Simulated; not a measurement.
What r²SCAN and CCSD(T) cost for CH5AlO

CH5AlO (SMILES [CH2][AlH][OH2+]) has 8 atoms, and is taken here with a charge of +1 and with spin multiplicity 2. A run at the CCSD(T)/def2-SVP level (71 basis functions) took 3.3 s, on 2 threads of an Arm Neoverse V2.

Neighbour distances include: Al–O 1.91 Å, Al–C 1.89 Å, Al–H 1.55 Å, O–H 0.97 Å. Single points, run with an electronic-structure code. Settings: unrestricted. Each run used 2 threads of an Arm Neoverse V2.

Method   Basis                       Energy (hartree)  Correlation energy (hartree)  Wall time  Notes
PBE0     def2-TZVPD (165 functions)  −358.28581        –                             4.5 s      also forces
MP2      def2-TZVPP (174 functions)  −357.83563        −0.45751                      2.2 s      7 frozen orbitals
CCSD(T)  def2-SVP (71 functions)     −357.56149        −0.40771                      3.3 s      7 frozen orbitals

No ratio to PBE0/def2-TZVPD is drawn for MP2/def2-TZVPP or CCSD(T)/def2-SVP, since the runs differ in settings.

Another geometry was used too. Neighbour distances include: Al–O 1.84 Å, Al–C 1.91 Å, Al–H 1.52 Å, O–H 0.97 to 0.98 Å. Single point, run with an electronic-structure code. Settings: def2-SVP (71 functions); unrestricted; no search from other starts. r²SCAN-D4 took 1.8 s on 2 threads of an Arm Neoverse V2. Result: energy −358.21957 hartree.

The CCSD(T)/def2-SVP run was launched with:
    dft run input.yaml --threads 2 --pin off --max-ram 4350MiB --events-out events.jsonl --progress --plain --runs-dir runs

Each time is the wall time of a single run on a shared host, where other jobs can slow it. The times of the program are those of a development build of December 2026. Unless noted, its times include a search for a lower state from other starts. The results hold for the settings shown, and need not be converged.
